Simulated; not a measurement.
# What PBE and PBE0 cost for Ta2S2

Ta2S2 has 4 atoms, and is taken here as neutral and with spin multiplicity 3, which need not be its ground state. A run at the PBE0-D4/def2-TZVP level (154 basis functions) finished in 8.0 s, on 4 threads of an Arm Neoverse V2.

Neighbour distances: Ta–Ta 2.33 Å, Ta–S 2.35 Å. Single points, computed with an electronic-structure code. Settings: def2-TZVP (154 functions); unrestricted; no search from other starts; core potential. Each one ran with 4 threads of an Arm Neoverse V2.

| Method | Energy (hartree) | Wall time | Notes |
| --- | --- | --- | --- |
| PBE-D4 | −910.21636 | 5.5 s | started from an earlier run |
| r²SCAN-D4 | −910.47326 | 11 s | started from an earlier run |
| PBE0-D4 | −910.16668 | 8.0 s |  |

No ratio to PBE-D4 is drawn for r²SCAN-D4 or PBE0-D4, because of different settings or a start from an earlier run.

The PBE0-D4 run was launched with `dft run in.yaml --threads 4 --pin off --events-out ev --progress --plain --max-ram 3916MiB`.

Times are wall-clock times, each measured once on a shared host, where other jobs can slow it. The program was a development build of December 2026, and later builds may differ in speed. The results hold for the settings shown, and need not be converged.
